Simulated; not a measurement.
Timings for Ti2SiTe2: PBE and r²SCAN

The system is a crystal of composition Ti2SiTe2. A run at the r²SCAN level (5 atoms, 12×12×4 k mesh) finished in 18 s, on 1 thread of an Intel Xeon 6975P-C (Granite Rapids). Every run below took under five minutes.

Cell: 5 atoms, space group P-3m1, edges of 3.657, 3.657 and 10.219 Å, angles of 90°, 90° and 120°, 23.67 Å³ per atom. Single points with forces and stress, run with an electronic-structure code. Settings: a 12×12×4 k mesh; no spin polarisation. Each run used 1 thread of an Intel Xeon 6975P-C (Granite Rapids).

Method  Basis        Gap (eV)  Pressure (GPa)  Largest force (eV/Å)  Wall time  Notes
PBE     PAW, 420 eV  none      0.0             0.002                 65 s       also bands on a path, DOS, Bader charges, populations and fields on a grid
r²SCAN  PAW, 500 eV  none      −0.2            0.147                 18 s

No cost ratio is given, since the runs differ in settings.

The r²SCAN run was launched with:
    dft run input.yaml --threads 1 --pin off --max-ram 2560MiB --backend cpu --events-out ev --progress --plain --runs-dir out

Times are wall-clock times, each measured once on a host shared with other jobs, which makes it rough. The times of the program are those of a development build of December 2026. The results hold for the settings shown, and need not be converged.
